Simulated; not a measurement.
# How long does HSE06 take for CaTi2PbO6?

The system is a crystal of composition CaTi2PbO6. A run at the HSE06 level (10 atoms, 4×4×2 k mesh) finished in 78 s, on 4 threads of an Arm Neoverse V1. Every run below took under five minutes.

Cell: 10 atoms, space group P4/mmm, edges of 3.892, 3.892 and 7.795 Å, angles of 90°, 11.81 Å³ per atom. Single points with forces, stress and bands on a path, run with an electronic-structure code. Settings: no spin polarisation. Hardware for each run: 4 threads of an Arm Neoverse V1.

| Method | Basis | k mesh | Gap (eV) | Pressure (GPa) | Largest force (eV/Å) | Wall time |
| --- | --- | --- | --- | --- | --- | --- |
| PBE | PAW, 420 eV | 6×6×4 | 1.96 | 4.3 | 0.068 | 8.2 s |
| r²SCAN | PAW, 500 eV | 6×6×4 | 2.33 | 0.0 | 0.000 | 10 s |
| HSE06 | PAW, 420 eV | 4×4×2 | 3.29 | −1.6 | 0.064 | 78 s |
| PBE0 | PAW, 420 eV | 4×4×2 | 4.01 | −1.7 | 0.071 | 66 s |

No ratio to PBE is drawn for r²SCAN, HSE06 or PBE0, since the runs differ in settings.

Starting cell: 10 atoms, space group P4/mmm, edges of 3.922, 3.922 and 7.857 Å, angles of 90°, 12.09 Å³ per atom. Relaxations of cell and atoms, computed with an electronic-structure code. Settings: a 6×6×4 k mesh; no spin polarisation. Hardware for each run: 4 threads of an Arm Neoverse V1.

| Method | Basis | Relaxed volume (Å³/atom) | Gap (eV) | Wall time |
| --- | --- | --- | --- | --- |
| PBEsol | PAW, 420 eV | 11.68 | 1.92 | 28 s |
| r²SCAN | PAW, 500 eV | 11.81 | 2.33 | 40 s |

No cost ratio is given, since the runs differ in settings.

The HSE06 run was launched with `dft run input.yaml --threads 4 --pin off --max-ram 6451MiB --backend cpu --events-out ev --progress --plain --runs-dir out`.

Each time is the wall time of a single run on a shared host, where other jobs can slow it. The program was a development build of December 2026, and later builds may differ in speed. Gaps are read on the k mesh, which can miss the band edges. The results hold for the settings shown, and need not be converged.
